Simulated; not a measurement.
# How long does CCSDT(Q) take for GaAlPH?

GaAlPH has 4 atoms, and is taken here as neutral and with spin multiplicity 3, which need not be its ground state. A run at the CCSDT(Q)/cc-pVDZ level (68 basis functions) took 95 s, on 1 thread of an Arm Neoverse V2.

Neighbour distances: Ga–P 2.27 Å, Ga–Al 2.61 Å, Al–P 2.26 Å, Al–H 1.73 Å. Single points, computed with an electronic-structure code. Hardware for each run: 1 thread of an Arm Neoverse V2.

| Method | Basis | Energy (hartree) | Correlation energy (hartree) | Dipole (D) | Wall time | Notes |
| --- | --- | --- | --- | --- | --- | --- |
| PBE | cc-pVDZ (68 functions) | −2508.58381 | – | – | 10 s | unrestricted |
| r²SCAN | cc-pVDZ (68 functions) | −2509.10195 | – | 2.14 | 20 s | unrestricted; also forces |
| HF | cc-pVDZ (68 functions) | −2506.42262 | – | – | 5.5 s | unrestricted |
| B3LYP | cc-pVDZ (68 functions) | −2509.24765 | – | – | 4.8 s | unrestricted |
| HSE06 | cc-pVDZ (68 functions) | −2508.65950 | – | – | 6.0 s | unrestricted |
| r²SCAN0 | cc-pVDZ (68 functions) | −2509.06706 | – | – | 13 s | unrestricted |
| B2PLYP | cc-pVDZ (68 functions) | −2508.49178 | – | – | 7.0 s | 24 frozen orbitals; unrestricted |
| MP2 | STO-3G (37 functions) | −2477.56935 | −0.13639 | – | 6.5 s | no frozen orbitals; restricted open-shell |
| RPA@PBE | cc-pVDZ (68 functions) | −2506.78000 | −0.39730 | – | 20 s | 24 frozen orbitals; unrestricted |
| SC-NEVPT2(10,10) | cc-pVDZ (68 functions) | −2506.63009 | – | – | 44 s | frozen core; restricted open-shell |
| CCSD(T) | cc-pVDZ (68 functions) | −2506.67593 | −0.25331 | – | 80 s | 24 frozen orbitals; unrestricted; also forces |
| CCSDT(Q) | cc-pVDZ (68 functions) | −2506.67887 | −0.25625 | – | 95 s | 24 frozen orbitals; unrestricted |

No ratio to PBE/cc-pVDZ is drawn for the higher levels, because of different settings or searches for a lower state. CCSDT(Q)/cc-pVDZ lies 2.94 millihartree below CCSD(T)/cc-pVDZ.

The CCSDT(Q)/cc-pVDZ run was launched with `dft run in.yaml --threads 1 --pin off --events-out ev --progress --plain --max-ram 2393MiB`.

Each time is the wall time of a single run on a shared host, where other jobs can slow it. The times of the program are those of a development build of December 2026. Unless noted, its times include a search for a lower state from other starts. Results belong to these settings; their convergence is not shown here.
